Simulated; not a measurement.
# CHB3 at 2 levels of theory: results, times and hardware

CHB3 (SMILES [B]C1=BB1) has 5 atoms, and is taken here as neutral and with spin multiplicity 3, which need not be its ground state. A run at the r²SCAN-D4/def2-SVP level (61 basis functions) needed 4.8 s, on 1 thread of an Intel Xeon at 2.5 GHz (Skylake/Cascade Lake). Every run below took under ten seconds.

Neighbour distances: B–C 1.39 to 1.60 Å, B–B 1.52 Å, B–H 1.16 Å. Single points, computed with an electronic-structure code. Settings: unrestricted. Hardware for each run: 1 thread of an Intel Xeon at 2.5 GHz (Skylake/Cascade Lake).
- r²SCAN-D4 (def2-SVP, 61 functions; no search from other starts): 4.8 s; energy −112.83929 hartree
- HF (STO-3G, 21 functions): 1.7 s; energy −110.80138 hartree

No cost ratio is given, since the runs differ in settings. ⟨S²⟩ of the unrestricted determinant reaches 2.20, against 2.00 for a pure spin state.

The r²SCAN-D4/def2-SVP run was launched with `dft run input.yaml --threads 1 --pin off --max-ram 2610MiB --events-out events.jsonl --progress --plain --runs-dir runs`.

Times are wall-clock times, each measured once on a shared host, where other jobs can slow it. The program was a development build of December 2026, and later builds may differ in speed. Unless noted, its times include a search for a lower state from other starts. The results hold for the settings shown, and need not be converged.
